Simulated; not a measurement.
# The cost of calculations on GaHCl3F

GaHCl3F has 6 atoms, and is taken here as neutral and with spin multiplicity 1. A run at the CCSD(T)/def2-TZVPP level (219 basis functions) finished in 65 s, on 8 threads of an Arm Neoverse V2.

Neighbour distances: Ga–Cl 2.11 to 2.43 Å, Ga–F 1.85 Å, Cl–H 1.41 Å. The geometry comes from a search for a transition state. Single points, computed with an electronic-structure code. Hardware for each run: 8 threads of an Arm Neoverse V2.

| Method | Basis | Energy (hartree) | Correlation energy (hartree) | HOMO–LUMO gap (eV) | Wall time | Notes |
| --- | --- | --- | --- | --- | --- | --- |
| BLYP-D4 | def2-TZVPP (219 functions) | −3406.21550 | – | – | 1.1 s |  |
| PBE-D4 | def2-TZVPP (219 functions) | −3405.21043 | – | – | 1.1 s |  |
| B97M-V | def2-TZVPP (219 functions) | −3405.38777 | – | – | 4.0 s |  |
| r²SCAN-D4 | def2-TZVPP (219 functions) | −3406.01844 | – | – | 2.5 s |  |
| HF | STO-3G (51 functions) | −3363.37971 | – | – | 0.15 s |  |
| B3LYP-D4 | def2-TZVPP (219 functions) | −3406.25319 | – | – | 1.8 s |  |
| PBE0-D4 | def2-TZVPP (219 functions) | −3405.35754 | – | 7.89 | 2.1 s |  |
| ωB97M-V | def2-TZVPP (219 functions) | −3405.95819 | – | – | 4.9 s |  |
| PBE-QIDH | def2-TZVPP (219 functions) | −3404.75867 | – | – | 2.8 s | 25 frozen orbitals |
| MP2 | def2-QZVPP (386 functions) | −3403.48823 | −1.39260 | – | 8.0 s | 25 frozen orbitals |
| RPA@PBE | def2-TZVPP (219 functions) | −3403.58789 | −1.65983 | – | 2.4 s | 25 frozen orbitals |
| CCSD(T) | def2-TZVPP (219 functions) | −3403.15663 | −1.14343 | – | 65 s | 25 frozen orbitals |

With matching settings and hardware, PBE-QIDH/def2-TZVPP took about 2.7 times as long as PBE-D4/def2-TZVPP, RPA@PBE/def2-TZVPP about 2.2 times and CCSD(T)/def2-TZVPP about 61 times. No ratio to PBE-D4/def2-TZVPP is drawn for MP2/def2-QZVPP, since the runs differ in settings.

The CCSD(T)/def2-TZVPP run was launched with `dft run in.yaml --threads 8 --pin off --events-out ev --progress --plain --max-ram 19148MiB`.

Each time is the wall time of a single run on a host shared with other jobs, which makes it rough. The times of the program are those of a development build of December 2026. Unless noted, its times include a search for a lower state from other starts. Results belong to these settings; their convergence is not shown here.
